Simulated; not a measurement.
# The cost of calculations on C2HN

C2HN (SMILES [C]1=C[N-]1) has 4 atoms, and is taken here with a charge of −1 and with spin multiplicity 2. A run at the r²SCAN-D4/def2-SVPD level (68 basis functions) needed 1.4 s, on 1 thread of an Intel Xeon Platinum 8488C (Sapphire Rapids). Every run below took under ten seconds.

Neighbour distances: C–N 1.35 to 1.61 Å, C–C 1.35 Å, C–H 1.10 Å. Single points, run with an electronic-structure code. Settings: unrestricted. Hardware for each run: 1 thread of an Intel Xeon Platinum 8488C (Sapphire Rapids).
- r²SCAN-D4 (def2-SVPD, 68 functions; no search from other starts): 1.4 s; energy −131.23266 hartree
- HF (STO-3G, 16 functions): 0.10 s; energy −128.78743 hartree

No ratio is drawn from the two times, since the runs differ in settings. ⟨S²⟩ of the unrestricted determinant reaches 0.92, against 0.75 for a pure spin state.

The r²SCAN-D4/def2-SVPD run was launched with `dft run input.yaml --threads 1 --pin off --max-ram 2610MiB --events-out events.jsonl --progress --plain --runs-dir runs`.

Times are wall-clock times, each measured once on a shared host, where other jobs can slow it. The times of the program are those of a development build of December 2026. Unless noted, its times include a search for a lower state from other starts. Results belong to these settings; their convergence is not shown here.
